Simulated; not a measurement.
The cost of calculations on Si2PH2F

Si2PH2F (SMILES F[SiH][Si]#[PH+]) has 6 atoms, and is taken here with a charge of +1 and with spin multiplicity 2. A run at the r²SCAN-D4/def2-SVP level (78 basis functions) needed 4.5 s, on 1 thread of an Intel Xeon at 2.7 GHz.

Neighbour distances include: Si–P 2.21 Å, Si–Si 2.31 Å, Si–F 1.60 Å, P–H 1.41 Å. Single points, run with an electronic-structure code. Settings: unrestricted. Hardware for each run: 1 thread of an Intel Xeon at 2.7 GHz.

Method     Basis                    Energy (hartree)  Wall time  Notes
r²SCAN-D4  def2-SVP (78 functions)  −1020.55554       4.5 s      no search from other starts
HF         STO-3G (34 functions)    −1007.07789       2.6 s

No cost ratio is given, since the runs differ in settings. ⟨S²⟩ of the unrestricted determinant reaches 1.13, against 0.75 for a pure spin state.

The r²SCAN-D4/def2-SVP run was launched with:
    dft run input.yaml --threads 1 --pin off --max-ram 2610MiB --events-out events.jsonl --progress --plain --runs-dir runs

Times are wall-clock times, each measured once on a shared host, where other jobs can slow it. The program was a development build of December 2026, and later builds may differ in speed. Unless noted, its times include a search for a lower state from other starts. The results hold for the settings shown, and need not be converged.
